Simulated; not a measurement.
# How long does HSE06 take for InGa14N16?

The system is a supercell of composition InGa14N16 with a charge of −3 per cell. A run at the HSE06 level (31 atoms, 1×1×1 shifted k mesh) needed 13 s, on 8 threads of an Intel Xeon 6975P-C (Granite Rapids). Every run below took under a minute.

Cell: 31 atoms, edges of 6.437, 6.437 and 10.487 Å, angles of 90°, 90° and 120°, 12.14 Å³ per atom. Single points with forces, run with an electronic-structure code. Settings: no spin polarisation. Each run used 8 threads of an Intel Xeon 6975P-C (Granite Rapids).

| Method | Basis | k mesh | Gap (eV) | Largest force (eV/Å) | Wall time |
| --- | --- | --- | --- | --- | --- |
| LDA | PAW (an earlier set), 420 eV | 1×1×1 shifted | 3.38 | 0.382 | 1.2 s |
| PBE | PAW (an earlier set), 420 eV | 2×2×2 shifted | 2.27 | 0.440 | 2.9 s |
| r²SCAN | PAW (an earlier set), 500 eV | 1×1×1 shifted | 3.91 | 0.260 | 2.2 s |
| HSE06 | PAW (an earlier set), 420 eV | 1×1×1 shifted | 4.93 | 0.312 | 13 s |

At the same numerical settings on the same kind of machine, HSE06 took about 11 times as long as LDA. No ratio to LDA is drawn for r²SCAN, since the runs differ in settings. The gap is 1.55 eV wider with HSE06 than with LDA. At one k point in this cell, the results of HSE06 may be off.

The HSE06 run was launched with `dft run input.yaml --threads 8 --pin off --max-ram 18841MiB --backend cpu --events-out ev --progress --plain --runs-dir out`.

Times are wall-clock times, each measured once on a shared host, where other jobs can slow it. The program was a development build of December 2026, and later builds may differ in speed. Gaps lie between the cell's highest filled and lowest empty level on the k mesh. The 1×1×1 mesh is coarse, and a denser one would cost more. The results hold for the settings shown, and need not be converged.
